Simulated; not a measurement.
C3H9FSi at 11 levels of theory: results, times and hardware

C3H9FSi (SMILES CC[SiH2]CF) has 14 atoms, and is taken here as neutral and with spin multiplicity 1. A run at the CCSD(T)/def2-TZVPP level (292 basis functions) took 5.7 min, on 4 threads of an Arm Neoverse V1. Every run below took under ten minutes.

Neighbour distances include: Si–C 1.87 to 1.90 Å, C–F 1.40 Å, C–C 1.53 Å, Si–H 1.49 Å. Single points, computed with an electronic-structure code. Each run used 4 threads of an Arm Neoverse V1.

Method     Basis                       Energy (hartree)  Correlation energy (hartree)  HOMO–LUMO gap (eV)  Dipole (D)  Wall time  Notes
LDA        def2-TZVPP (292 functions)  −506.21335        –                             6.59                –           1.6 s
BLYP-D4    def2-TZVPP (292 functions)  −509.09701        –                             6.73                –           2.6 s
B97M-V     def2-TZVPP (292 functions)  −509.05600        –                             7.35                –           12 s
r²SCAN-D4  def2-TZVPP (292 functions)  −509.02084        –                             7.50                1.35        6.0 s      also forces
HSE06-D4   def2-TZVPP (292 functions)  −508.78512        –                             8.27                –           4.1 s
PBE0-D4    def2-TZVPP (292 functions)  −508.80425        –                             9.05                –           3.7 s
ωB97X-V    def2-TZVPP (292 functions)  −509.05367        –                             13.39               –           9.5 s
PBE-QIDH   def2-TZVPP (292 functions)  −508.68417        –                             –                   –           7.5 s      9 frozen orbitals
MP2        def2-QZVPP (568 functions)  −508.29898        −0.97013                      –                   –           39 s       9 frozen orbitals
RPA@PBE    def2-TZVPP (292 functions)  −508.77193        −1.52061                      –                   –           7.5 s      9 frozen orbitals
CCSD(T)    def2-TZVPP (292 functions)  −508.30209        −0.99234                      –                   –           5.7 min    9 frozen orbitals

On like hardware and at like settings, PBE-QIDH/def2-TZVPP took about 4.7 times as long as LDA/def2-TZVPP, RPA@PBE/def2-TZVPP about 4.7 times and CCSD(T)/def2-TZVPP about 210 times. No ratio to LDA/def2-TZVPP is drawn for r²SCAN-D4/def2-TZVPP or MP2/def2-QZVPP, since the runs differ in settings.

The CCSD(T)/def2-TZVPP run was launched with:
    dft run in.yaml --threads 4 --pin off --events-out ev --progress --plain --max-ram 10444MiB

Each time is the wall time of a single run on a host shared with other jobs, which makes it rough. The times of the program are those of a development build of December 2026. Unless noted, its times include a search for a lower state from other starts. Results belong to these settings; their convergence is not shown here.
